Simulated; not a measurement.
# What HF and r²SCAN cost for GaSi2H2ClF2

GaSi2H2ClF2 has 8 atoms, and is taken here as neutral and with spin multiplicity 1. A run at the r²SCAN-D4/def2-SVP level (124 basis functions) took 1.5 s, on 2 threads of an Intel Xeon 6975P-C (Granite Rapids). Every run below took under ten seconds.

Neighbour distances include: Ga–Cl 2.73 Å, Ga–Si 2.60 Å, Ga–F 1.81 Å, Si–Cl 2.14 Å. Single points, run with an electronic-structure code. Hardware for each run: 2 threads of an Intel Xeon 6975P-C (Granite Rapids).
- r²SCAN-D4 (def2-SVP, 124 functions; no search from other starts): 1.5 s; energy −3164.13392 hartree, HOMO–LUMO gap 2.16 eV
- HF (STO-3G, 57 functions): 0.50 s; energy −3123.92377 hartree

No ratio is drawn from the two times, since the runs differ in settings.

The r²SCAN-D4/def2-SVP run was launched with `dft run input.yaml --threads 2 --pin off --max-ram 4350MiB --events-out events.jsonl --progress --plain --runs-dir runs`.

Each time is the wall time of a single run on a host shared with other jobs, which makes it rough. The times of the program are those of a development build of December 2026. Unless noted, its times include a search for a lower state from other starts. The results hold for the settings shown, and need not be converged.
